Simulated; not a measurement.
How long does HSE06 take for Mo32SeS63?

The system is a supercell of composition Mo32SeS63. A run at the HSE06 level (96 atoms, 1×1×1 shifted k mesh) took 45 s, on one NVIDIA H100 GPU and 4 threads of an AMD EPYC 7R13 (Zen 3), building on an earlier run. Every run below took under a minute.

Cell: 96 atoms, edges of 12.489, 12.489 and 12.083 Å, angles of 90°, 90° and 120°, 17.00 Å³ per atom. Single points with forces, run with an electronic-structure code. Settings: no spin polarisation. Each one ran with one NVIDIA H100 GPU and 4 threads of an AMD EPYC 7R13 (Zen 3).

Method  Basis                         k mesh         Gap (eV)  Largest force (eV/Å)  Wall time  Notes
PBE     PAW (an earlier set), 420 eV  2×2×2 shifted  1.07      0.026                 15 s       started from an earlier run; also populations and analysis of states
r²SCAN  PAW (an earlier set), 500 eV  1×1×1 shifted  1.41      0.312                 3.6 s
HSE06   PAW (an earlier set), 420 eV  1×1×1 shifted  1.88      0.642                 45 s       started from an earlier run; also populations and analysis of states

No ratio to PBE is drawn for r²SCAN or HSE06, since the runs differ in settings.

Times are wall-clock times, each measured once on a shared host, where other jobs can slow it. Other jobs may have used the GPU too. The program was a development build of December 2026, and later builds may differ in speed. Gaps lie between the cell's highest filled and lowest empty level on the k mesh. Results belong to these settings; their convergence is not shown here.
